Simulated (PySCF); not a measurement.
# What PBE and PBE0 cost for C2H11AsGaN

C2H11AsGaN (SMILES [H][As+]([H])([H])[GaH2-][N](C)C) has 16 atoms, and is taken here as neutral and with spin multiplicity 1. A TDDFT calculation at the PBE0/def2-SVPD level (224 basis functions) finished in 70 s in PySCF, on 1 thread of an Intel Xeon at 2.7 GHz. Every run below took under five minutes.

Neighbour distances include: Ga–As 2.78 Å, Ga–N 1.83 Å, C–N 1.45 Å, As–H 1.49 to 1.52 Å. TDDFT calculations with polarisability, computed with PySCF 2.14.0 (with in-house routines). Settings: def2-SVPD (224 functions); density fitting. Each run used 1 thread of an Intel Xeon at 2.7 GHz.

| Method | Lowest singlet excitation (eV) | HOMO–LUMO gap (eV) | Wall time | Notes |
| --- | --- | --- | --- | --- |
| PBE | 4.02 | 3.40 | 64 s | 3 singlets and 2 triplets |
| PBE0 | 4.58 | 5.29 | 70 s | 6 singlets and 2 triplets; also fields on a grid |

No cost ratio is given, since the runs differ in settings.

Each time is the wall time of a single run on a shared host, where other jobs can slow it. The results hold for the settings shown, and need not be converged.
